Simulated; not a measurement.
# SnSi2H4Cl at 2 levels of theory: results, times and hardware

SnSi2H4Cl (SMILES Cl[SiH2][SiH]=[SnH]) has 8 atoms, and is taken here as neutral and with spin multiplicity 2. A run at the r²SCAN-D4/def2-SVP level (100 basis functions) needed 4.2 s, on 2 threads of an Arm Neoverse V2.

Neighbour distances include: Sn–Si 2.51 Å, Si–Cl 2.06 Å, Si–Si 2.32 Å, Sn–H 1.81 Å. Single points, run with an electronic-structure code. Settings: unrestricted. Each run used 2 threads of an Arm Neoverse V2.

| Method | Basis | Energy (hartree) | Wall time | Notes |
| --- | --- | --- | --- | --- |
| r²SCAN-D4 | def2-SVP (100 functions) | −1255.55077 | 4.2 s | no search from other starts; core potential |
| HF | STO-3G (58 functions) | −6991.39477 | 3.9 s |  |

No cost ratio is given, since the runs differ in settings. ⟨S²⟩ of the unrestricted determinant reaches 1.00, against 0.75 for a pure spin state.

The r²SCAN-D4/def2-SVP run was launched with `dft run input.yaml --threads 2 --pin off --max-ram 4350MiB --events-out events.jsonl --progress --plain --runs-dir runs`.

Each time is the wall time of a single run on a shared host, where other jobs can slow it. The times of the program are those of a development build of December 2026. Unless noted, its times include a search for a lower state from other starts. The results hold for the settings shown, and need not be converged.
